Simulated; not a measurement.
What r²SCAN and CCSD(T) cost for C2H2F2Ga

C2H2F2Ga (SMILES FC=[CH][Ga][F]) has 7 atoms, and is taken here as neutral and with spin multiplicity 2. A run at the CCSD(T)/def2-SVP level (98 basis functions) finished in 37 s, on 2 threads of an Intel Xeon Platinum 8488C (Sapphire Rapids).

Neighbour distances include: Ga–F 1.79 Å, Ga–C 2.00 Å, C–F 1.35 Å, C–C 1.34 Å. Single points, computed with an electronic-structure code. Settings: unrestricted. Hardware for each run: 2 threads of an Intel Xeon Platinum 8488C (Sapphire Rapids).

Method   Basis                       Energy (hartree)  Correlation energy (hartree)  Dipole (D)  Wall time  Notes
PBE0     def2-TZVPD (226 functions)  −2201.52065       –                             2.57        13 s       also forces
MP2      def2-TZVPP (200 functions)  −2200.14597       −1.00722                      –           18 s       13 frozen orbitals
CCSD(T)  def2-SVP (98 functions)     −2199.40284       −0.85386                      –           37 s       13 frozen orbitals

No ratio to PBE0/def2-TZVPD is drawn for MP2/def2-TZVPP or CCSD(T)/def2-SVP, since the runs differ in settings.

Another geometry was used too. Neighbour distances include: Ga–F 1.80 Å, Ga–C 2.18 Å, C–F 1.35 Å, C–C 1.31 Å. Single point, run with an electronic-structure code. Settings: def2-SVP (98 functions); unrestricted; no search from other starts. r²SCAN-D4 took 3.6 s on 2 threads of an Intel Xeon Platinum 8488C (Sapphire Rapids). Result: energy −2201.32968 hartree.

The CCSD(T)/def2-SVP run was launched with:
    dft run input.yaml --threads 2 --pin off --max-ram 4350MiB --events-out events.jsonl --progress --plain --runs-dir runs

Each time is the wall time of a single run on a shared host, where other jobs can slow it. The program was a development build of December 2026, and later builds may differ in speed. Unless noted, its times include a search for a lower state from other starts. Results belong to these settings; their convergence is not shown here.
